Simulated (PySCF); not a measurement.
# What KT2 and PBE0 cost for C8H5FOS

C8H5FOS (SMILES Oc1cc2sccc2cc1F) has 16 atoms, and is taken here as neutral and with spin multiplicity 1. A run at the PBE0/def2-SVP level (183 basis functions) needed 23 s in PySCF, on 1 thread of an Arm Neoverse N1. Every run below took under a minute.

Neighbour distances include: C–S 1.73 to 1.74 Å, C–F 1.36 Å, C–O 1.35 Å, C–C 1.35 to 1.43 Å. Single point, run with PySCF 2.14.0 (with in-house routines). Settings: def2-SVP (183 functions); density fitting; continuum solvent, dimethylsulfoxide. PBE0 took 23 s on 1 thread of an Arm Neoverse N1. Result: energy −879.98026 hartree, HOMO–LUMO gap 5.46 eV, dipole 1.49 D.

The geometry is the same as above. NMR calculation, computed with PySCF 2.14.0 (with in-house routines). Settings: pcSseg-1 (219 functions); density fitting; continuum solvent, dimethylsulfoxide. KT2 took 46 s on 1 thread of an Arm Neoverse N1. Result: mean C shielding 60.3 ppm, mean H shielding 24.40 ppm, HOMO–LUMO gap 3.71 eV.

Each time is the wall time of a single run on a host shared with other jobs, which makes it rough. The results hold for the settings shown, and need not be converged.
